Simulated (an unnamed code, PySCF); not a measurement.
# How long does CCSD(T) take for C4H9BO?

C4H9BO (SMILES BC1(OC)CC1) has 15 atoms, and is taken here as neutral and with spin multiplicity 1. A run at the CCSD(T)/def2-SVP level (129 basis functions) finished in 11 s in the unnamed code, on 2 threads of an Intel Xeon 6975P-C (Granite Rapids).

Neighbour distances include: C–O 1.41 Å, C–C 1.48 to 1.56 Å, B–C 1.53 Å, C–H 1.10 to 1.12 Å. Single points, computed with the unnamed code. Hardware for each run: 2 threads of an Intel Xeon 6975P-C (Granite Rapids).

| Method | Basis | Energy (hartree) | Correlation energy (hartree) | Wall time | Notes |
| --- | --- | --- | --- | --- | --- |
| MP2 | def2-TZVPP (312 functions) | −257.29877 | −1.01707 | 8.4 s | 6 frozen orbitals |
| CCSD(T) | def2-SVP (129 functions) | −256.91209 | −0.91700 | 11 s | 6 frozen orbitals |

No cost ratio is given, since the runs differ in settings.

Another geometry was used too. Neighbour distances include: C–O 1.40 to 1.42 Å, C–C 1.48 to 1.54 Å, B–C 1.54 Å, C–H 1.08 to 1.10 Å. NMR calculation with field gradients and fields on a grid, run with PySCF 2.14.0 (with in-house routines). Settings: pcSseg-1 (147 functions); density fitting; PBE0. Result: mean C shielding 141.8 ppm, mean H shielding 28.26 ppm, HOMO–LUMO gap 5.82 eV.

Neighbour distances include: C–O 1.40 to 1.42 Å, C–C 1.48 to 1.54 Å, B–C 1.54 Å, C–H 1.08 to 1.10 Å. Single point, computed with the unnamed code. Settings: def2-SVP (129 functions); no search from other starts. r²SCAN-D4 took 1.8 s on 2 threads of an Intel Xeon 6975P-C (Granite Rapids). Result: energy −257.49447 hartree, HOMO–LUMO gap 3.97 eV.

The CCSD(T)/def2-SVP run was launched with `dft run input.yaml --threads 2 --pin off --max-ram 5220MiB --events-out events.jsonl --progress --plain --runs-dir runs`.

Each time is the wall time of a single run on a host shared with other jobs, which makes it rough. The unnamed code was a development build of December 2026, and later builds may differ in speed. Unless noted, its times include a search for a lower state from other starts. Results belong to these settings; their convergence is not shown here.
